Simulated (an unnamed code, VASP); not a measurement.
# What r²SCAN cost for Ca3As4Te

The system is a crystal of composition Ca3As4Te. A relaxation of cell and atoms at the r²SCAN+rVV10 level (8 atoms, 4×4×4 k mesh) took 21 min in VASP, with 1 MPI rank on an Intel Xeon.

Starting cell: 8 atoms, space group Pm-3m, edges of 5.885 Å, angles of 90°, 25.48 Å³ per atom. Relaxation of cell and atoms, computed with VASP 6.6.1. Settings: plane waves to 550 eV with PAW (As, Ca_sv, Te); a 4×4×4 k mesh; no spin polarisation. r²SCAN+rVV10 took 21 min with 1 MPI rank on an Intel Xeon. Result: relaxed volume 26.12 Å³/atom, no gap.

The time of r²SCAN+rVV10 includes a first relaxation with PBE, which took 3.2 min.

Starting cell: 8 atoms, space group P1, edges of 5.858, 5.831 and 5.847 Å, angles of 88.9°, 90.7° and 89.4°, 24.96 Å³ per atom. Relaxation of cell and atoms, computed with the unnamed code. Settings: plane waves to 420 eV with PAW; a 4×4×4 k mesh; no spin polarisation; PBEsol. Result: relaxed volume 24.06 Å³/atom, no gap.

Each step of the r²SCAN+rVV10 run was launched with `mpirun -np 1 vasp_std > vasp.out`.

Each time is the wall time of a single run on a shared host, where other jobs can slow it. The results hold for the settings shown, and need not be converged.
